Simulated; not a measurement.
The cost of calculations on Ti2SeS

The system is a crystal of composition Ti2SeS. A run at the r²SCAN level (8 atoms, 12×12×4 k mesh) took 92 s, on 1 thread of an Intel Xeon at 2.5 GHz (Skylake/Cascade Lake). Every run below took under five minutes.

Cell: 8 atoms, space group P6_3/mmc, edges of 3.602, 3.602 and 11.744 Å, angles of 90°, 90° and 120°, 16.49 Å³ per atom. Single points with forces and stress, computed with an electronic-structure code. Settings: no spin polarisation. Each one ran with 1 thread of an Intel Xeon at 2.5 GHz (Skylake/Cascade Lake).

Method  Basis        k mesh   Gap (eV)  Pressure (GPa)  Largest force (eV/Å)  Wall time
PBE     PAW, 420 eV  6×6×2    none      0.1             0.028                 12 s
r²SCAN  PAW, 500 eV  12×12×4  none      −0.9            0.044                 92 s

No cost ratio is given, since the runs differ in settings.

The r²SCAN run was launched with:
    dft run input.yaml --threads 1 --pin off --max-ram 2560MiB --backend cpu --events-out ev --progress --plain --runs-dir out

Each time is the wall time of a single run on a shared host, where other jobs can slow it. The program was a development build of December 2026, and later builds may differ in speed. The results hold for the settings shown, and need not be converged.
